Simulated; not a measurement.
# The cost of calculations on C16H10

C16H10 (SMILES c1cc2ccc3cccc4ccc(c1)c2c34) has 26 atoms, and is taken here as neutral and with spin multiplicity 3, which need not be its ground state. A run at the PBE0-D4/def2-SVP level (274 basis functions) finished in 31 s, on 4 threads of an AMD EPYC 7R43 (Zen 3). Every run below took under a minute.

Neighbour distances: C–C 1.37 to 1.44 Å, C–H 1.09 Å. Single points, run with an electronic-structure code. Settings: def2-SVP (274 functions); unrestricted; no search from other starts. Hardware for each run: 4 threads of an AMD EPYC 7R43 (Zen 3).

| Method | Energy (hartree) | Wall time | Notes |
| --- | --- | --- | --- |
| PBE-D4 | −614.51381 | 11 s | started from an earlier run |
| PBE0-D4 | −614.56477 | 31 s |  |

No ratio is drawn from the two times, since the runs differ in settings.

The PBE0-D4 run was launched with `dft run in.yaml --threads 4 --pin off --events-out ev --progress --plain --max-ram 9574MiB`.

Times are wall-clock times, each measured once on a shared host, where other jobs can slow it. The times of the program are those of a development build of December 2026. The results hold for the settings shown, and need not be converged.
